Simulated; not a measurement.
The cost of calculations on SiOCl

SiOCl has 3 atoms, and is taken here with a charge of +1 and with spin multiplicity 5, which need not be its ground state. A run at the CCSDT(Q)/cc-pVDZ level (50 basis functions) took 3.1 min, on 1 thread of an Arm Neoverse N1. Every run below took under five minutes.

Neighbour distances: Si–Cl 2.05 Å, Si–O 1.72 Å. Single points, run with an electronic-structure code. Settings: unrestricted.

Method   Basis                       Energy (hartree)  Correlation energy (hartree)  Wall time  Hardware                                            Notes
LDA      cc-pVDZ (50 functions)      −821.16274        –                             4.5 s      1 thread, Arm Neoverse V1
PBE      cc-pVDZ (50 functions)      −823.95337        –                             11 s       1 thread, Arm Neoverse V1
r²SCAN   cc-pVDZ (50 functions)      −824.27234        –                             37 s       1 thread, Arm Neoverse V1
HF       cc-pVDZ (50 functions)      −822.83051        –                             3.5 s      1 thread, Arm Neoverse V1
B3LYP    cc-pVDZ (50 functions)      −824.38110        –                             6.0 s      1 thread, Arm Neoverse V1
PBE0     cc-pVDZ (50 functions)      −824.00195        –                             4.2 s      1 thread, Arm Neoverse V1
ωB97M-V  cc-pVDZ (50 functions)      −824.27476        –                             23 s       1 thread, Arm Neoverse V1
B2PLYP   cc-pVDZ (50 functions)      −824.01295        –                             8.5 s      1 thread, Arm Neoverse V1                           11 frozen orbitals
MP2      STO-3G (23 functions)       −813.72070        −0.02679                      0.42 s     1 thread, Arm Neoverse V1                           no frozen orbitals
RPA@PBE  cc-pVDZ (50 functions)      −823.34508        −0.62045                      14 s       1 thread, Arm Neoverse V1                           11 frozen orbitals
CCSD(T)  cc-pVDZ (50 functions)      −823.16146        −0.33094                      29 s       1 thread, Arm Neoverse V1                           11 frozen orbitals
CCSD(T)  def2-TZVPP (115 functions)  −823.32957        −0.44278                      15 s       1 × NVIDIA H100 + 2 threads, AMD EPYC 7R13 (Zen 3)  11 frozen orbitals

No ratio to PBE/cc-pVDZ is drawn for the higher levels, because of different hardware or settings or searches for a lower state. The T1 diagnostic reaches 0.064, so coupled cluster is less dependable here than usual.

Another geometry was used too. Neighbour distances: Si–Cl 2.24 Å, Si–O 1.91 Å. Single points, run with an electronic-structure code. Settings: cc-pVDZ (50 functions); unrestricted. Each run used 1 thread of an Arm Neoverse N1.

Method    Energy (hartree)  Correlation energy (hartree)  Wall time  Notes
PBE       −823.97431        –                             10 s
CCSDT(Q)  −823.19137        −0.36709                      3.1 min    11 frozen orbitals

No ratio is drawn from the two times, because of searches for a lower state. The T1 diagnostic reaches 0.069, so coupled cluster is less dependable here than usual.

The CCSDT(Q)/cc-pVDZ run was launched with:
    dft run in.yaml --threads 1 --pin off --events-out ev --progress --plain --max-ram 2393MiB

Times are wall-clock times, each measured once on a host shared with other jobs, which makes it rough. Other jobs may have used the GPU too. The program was a development build of December 2026, and later builds may differ in speed. Unless noted, its times include a search for a lower state from other starts. Results belong to these settings; their convergence is not shown here.
